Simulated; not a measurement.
# What HF and r²SCAN cost for AlSnSiH6

AlSnSiH6 has 9 atoms, and is taken here as neutral and with spin multiplicity 2. A run at the r²SCAN-D4/def2-SVP level (92 basis functions) needed 4.2 s, on 2 threads of an Arm Neoverse V2.

Neighbour distances include: Sn–Si 2.64 Å, Al–Si 2.67 Å, Sn–H 1.83 Å, Si–H 1.50 Å. Single points, run with an electronic-structure code. Settings: unrestricted. Each run used 2 threads of an Arm Neoverse V2.

| Method | Basis | Energy (hartree) | Wall time | Notes |
| --- | --- | --- | --- | --- |
| r²SCAN-D4 | def2-SVP (92 functions) | −749.58235 | 4.2 s | no search from other starts; core potential |
| HF | STO-3G (51 functions) | −6491.23375 | 1.2 s |  |

No ratio is drawn from the two times, since the runs differ in settings.

The r²SCAN-D4/def2-SVP run was launched with `dft run input.yaml --threads 2 --pin off --max-ram 4350MiB --events-out events.jsonl --progress --plain --runs-dir runs`.

Each time is the wall time of a single run on a shared host, where other jobs can slow it. The program was a development build of December 2026, and later builds may differ in speed. Unless noted, its times include a search for a lower state from other starts. The results hold for the settings shown, and need not be converged.
